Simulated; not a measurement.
# C6H5Cl3O2Zr at 6 levels of theory: results, times and hardware

C6H5Cl3O2Zr has 17 atoms, and is taken here as neutral and with spin multiplicity 1. A run at the CCSD(T)/def2-SVP level (222 basis functions) took 13 s, on one NVIDIA H100 GPU and 2 threads of an AMD EPYC 7R13 (Zen 3), building on an earlier run. Every run below took under a minute.

Neighbour distances include: Zr–Cl 2.36 Å, Zr–C 2.51 to 2.53 Å, C–O 1.22 to 1.36 Å, C–C 1.42 to 1.49 Å. Single points, run with an electronic-structure code. Settings: no search from other starts; core potential; started from an earlier run. Each run used one NVIDIA H100 GPU and 2 threads of an AMD EPYC 7R13 (Zen 3).
- PBE-D4 (def2-TZVP, 429 functions; density fitting): 12 s; energy −1809.27817 hartree, HOMO–LUMO gap 3.68 eV
- r²SCAN-D4 (def2-TZVP, 429 functions; density fitting; also forces): 14 s; energy −1809.99739 hartree, HOMO–LUMO gap 4.09 eV, dipole 3.71 D
- PBE0-D4 (def2-TZVP, 429 functions; density fitting): 10 s; energy −1809.37233 hartree, HOMO–LUMO gap 5.67 eV
- MP2 (def2-TZVP, 429 functions; 23 frozen orbitals): 20 s; energy −1807.64993 hartree, correlation energy −2.29040 hartree
- RPA@PBE (def2-TZVP, 429 functions; 23 frozen orbitals): 14 s; energy −1808.73125 hartree, correlation energy −3.52020 hartree
- CCSD(T) (def2-SVP, 222 functions; 23 frozen orbitals): 13 s; energy −1806.38496 hartree, correlation energy −1.93231 hartree

No ratio to PBE-D4/def2-TZVP is drawn for the higher levels, because of different settings or a start from an earlier run.

The CCSD(T)/def2-SVP run was launched with `dft run in.yaml --threads 2 --pin off --events-out ev --progress --plain --max-ram 32768MiB --backend cuda --devices 0, --max-vram 18GiB`.

Each time is the wall time of a single run on a host shared with other jobs, which makes it rough. Other jobs may have used the GPU too. The program was a development build of December 2026, and later builds may differ in speed. The results hold for the settings shown, and need not be converged.
